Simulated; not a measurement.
Pd2AuCd: results and run times by method

The system is a crystal of composition Pd2AuCd. A relaxation of cell and atoms at the r²SCAN level (4 atoms, 12×12×12 k mesh) needed 2.0 min, on 1 thread of an Arm Neoverse V1. Every run below took under five minutes.

Starting cell: 4 atoms, space group Fm-3m, edges of 4.553 Å, angles of 60°, 16.68 Å³ per atom. Relaxations of cell and atoms, computed with an electronic-structure code. Settings: a 12×12×12 k mesh; no spin polarisation.

Method  Basis        Relaxed volume (Å³/atom)  Gap (eV)  Wall time  Hardware
PBE     PAW, 420 eV  17.05                     none      26 s       1 thread, Intel Xeon 6975P-C (Granite Rapids)
r²SCAN  PAW, 500 eV  16.57                     none      2.0 min    1 thread, Arm Neoverse V1

No ratio is drawn from the two times, since the runs differ in hardware and settings.

The r²SCAN run was launched with:
    dft run input.yaml --threads 1 --pin off --max-ram 2560MiB --backend cpu --events-out ev --progress --plain --runs-dir out

Each time is the wall time of a single run on a host shared with other jobs, which makes it rough. The program was a development build of December 2026, and later builds may differ in speed. Results belong to these settings; their convergence is not shown here.
